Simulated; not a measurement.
C2H5BN at 6 levels of theory: results, times and hardware

C2H5BN has 9 atoms, and is taken here with a charge of −1 and with spin multiplicity 1. A run at the CCSD(T)/def2-TZVPPD level (233 basis functions) needed 9.9 min, on 2 threads of an Arm Neoverse V1.

Neighbour distances include: C–C 1.31 Å, B–C 1.38 Å, N–H 1.02 to 1.04 Å, C–H 1.10 Å. No bond of normal length joins C2H2B and NH3, which come within 2.17 Å. Single points, run with an electronic-structure code. Settings: def2-TZVPPD (233 functions). Hardware for each run: 2 threads of an Arm Neoverse V1.

Method     Energy (hartree)  Correlation energy (hartree)  HOMO–LUMO gap (eV)  Wall time  Notes
PBE-D4     −158.55837        –                             –                   3.0 s
r²SCAN-D4  −158.66732        –                             –                   6.0 s
B3LYP-D4   −158.79285        –                             –                   4.2 s
PBE0-D4    −158.56425        –                             2.57                4.0 s
ωB97M-V    −158.68755        –                             –                   14 s
CCSD(T)    −158.41362        −0.72284                      –                   9.9 min    4 frozen orbitals

With matching settings and hardware, r²SCAN-D4 took about 2.0 times as long as PBE-D4, ωB97M-V about 4.7 times and CCSD(T) about 200 times. The highest filled level lies above zero in at least one run, where the extra charge is then held only by the finite basis.

The CCSD(T) run was launched with:
    dft run in.yaml --threads 2 --pin off --events-out ev --progress --plain --max-ram 4352MiB

Times are wall-clock times, each measured once on a host shared with other jobs, which makes it rough. The program was a development build of December 2026, and later builds may differ in speed. Unless noted, its times include a search for a lower state from other starts. The results hold for the settings shown, and need not be converged.
